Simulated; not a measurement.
# Timings for GaGeNH3: r²SCAN, CCSD(T) and more

GaGeNH3 (SMILES [NH2][Ga][GeH]) has 6 atoms, and is taken here as neutral and with spin multiplicity 2. A run at the CCSD(T)/def2-SVP level (93 basis functions) took 22 s, on 1 thread of an Intel Xeon 6975P-C (Granite Rapids).

Neighbour distances: Ga–Ge 2.44 Å, Ga–N 1.85 Å, Ge–H 1.62 Å, N–H 1.02 Å. Single points, computed with an electronic-structure code. Settings: unrestricted. Each one ran with 1 thread of an Intel Xeon 6975P-C (Granite Rapids).

| Method | Basis | Energy (hartree) | Correlation energy (hartree) | Dipole (D) | Wall time | Notes |
| --- | --- | --- | --- | --- | --- | --- |
| PBE0 | def2-TZVPD (172 functions) | −4057.84774 | – | 2.89 | 8.7 s | also forces |
| MP2 | def2-TZVPP (169 functions) | −4055.48624 | −0.66101 | – | 11 s | 19 frozen orbitals |
| CCSD(T) | def2-SVP (93 functions) | −4054.85771 | −0.61591 | – | 22 s | 19 frozen orbitals |

No ratio to PBE0/def2-TZVPD is drawn for MP2/def2-TZVPP or CCSD(T)/def2-SVP, since the runs differ in settings.

Another geometry was used too. Neighbour distances: Ga–Ge 2.44 Å, Ga–N 1.87 Å, Ge–H 1.63 Å, N–H 1.02 Å. Single point, run with an electronic-structure code. Settings: def2-SVP (93 functions); unrestricted; no search from other starts. r²SCAN-D4 took 2.4 s on 1 thread of an Intel Xeon 6975P-C (Granite Rapids). Result: energy −4057.80510 hartree.

The CCSD(T)/def2-SVP run was launched with `dft run input.yaml --threads 1 --pin off --max-ram 2610MiB --events-out events.jsonl --progress --plain --runs-dir runs`.

Each time is the wall time of a single run on a host shared with other jobs, which makes it rough. The times of the program are those of a development build of December 2026. Unless noted, its times include a search for a lower state from other starts. The results hold for the settings shown, and need not be converged.
